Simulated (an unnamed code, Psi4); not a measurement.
# How long does CCSD(T) take for C4F6?

C4F6 has 10 atoms, and is taken here with a charge of +1 and with spin multiplicity 2. A run at the CCSD(T)/def2-TZVPP level (310 basis functions) needed 2.3 min in the unnamed code, on one NVIDIA H100 GPU and 2 threads of an AMD EPYC 7R13 (Zen 3).

Neighbour distances: C–F 1.30 to 1.34 Å, C–C 1.33 to 1.45 Å. Single points, computed with the unnamed code. Settings: unrestricted. Each one ran with one NVIDIA H100 GPU and 2 threads of an AMD EPYC 7R13 (Zen 3).

| Method | Basis | Energy (hartree) | Correlation energy (hartree) | Wall time | Notes |
| --- | --- | --- | --- | --- | --- |
| PBE-D4 | def2-TZVPP (310 functions) | −750.66598 | – | 8.0 s |  |
| r²SCAN-D4 | def2-TZVPP (310 functions) | −751.06421 | – | 6.5 s |  |
| B3LYP-D4 | def2-TZVPP (310 functions) | −751.38199 | – | 10 s |  |
| PBE0-D4 | def2-TZVPP (310 functions) | −750.64032 | – | 4.2 s |  |
| ωB97M-V | def2-TZVPP (310 functions) | −751.19528 | – | 14 s |  |
| B2PLYP | def2-TZVPP (310 functions) | −750.92801 | – | 8.0 s | 10 frozen orbitals |
| MP2 | def2-QZVPP (570 functions) | −750.25472 | −2.22882 | 9.0 s | 10 frozen orbitals |
| CCSD(T) | def2-TZVPP (310 functions) | −750.13233 | −2.13810 | 2.3 min | 10 frozen orbitals |

No ratio to PBE-D4/def2-TZVPP is drawn for the higher levels, because of different settings or searches for a lower state.

Neighbour distances: C–F 1.30 to 1.34 Å, C–C 1.33 to 1.45 Å. Single points, computed with Psi4 1.11. Settings: def2-SVP (140 functions); unrestricted. Each run used 1 thread of an Intel Xeon 6975P-C (Granite Rapids).

| Method | Energy (hartree) | Correlation energy (hartree) | Notes |
| --- | --- | --- | --- |
| PBE | −749.76615 | – |  |
| M06-L | −750.38601 | – |  |
| HF | −747.05735 | – | also forces |
| PBE0 | −749.73675 | – |  |
| B2PLYP | −749.87141 | – | 10 frozen orbitals; density fitting for correlation |
| MP2 | −748.63848 | −1.58113 | 10 frozen orbitals |
| MP3 | −748.63934 | −1.58199 | 10 frozen orbitals |

The CCSD(T)/def2-TZVPP run was launched with `dft run in.yaml --threads 2 --pin off --events-out ev --progress --plain --max-ram 32768MiB --backend cuda --devices 0, --max-vram 18GiB`.

Each time is the wall time of a single run on a host shared with other jobs, which makes it rough. Other jobs may have used the GPU too. The times of the unnamed code are those of a development build of December 2026. Unless noted, its times include a search for a lower state from other starts. Results belong to these settings; their convergence is not shown here.
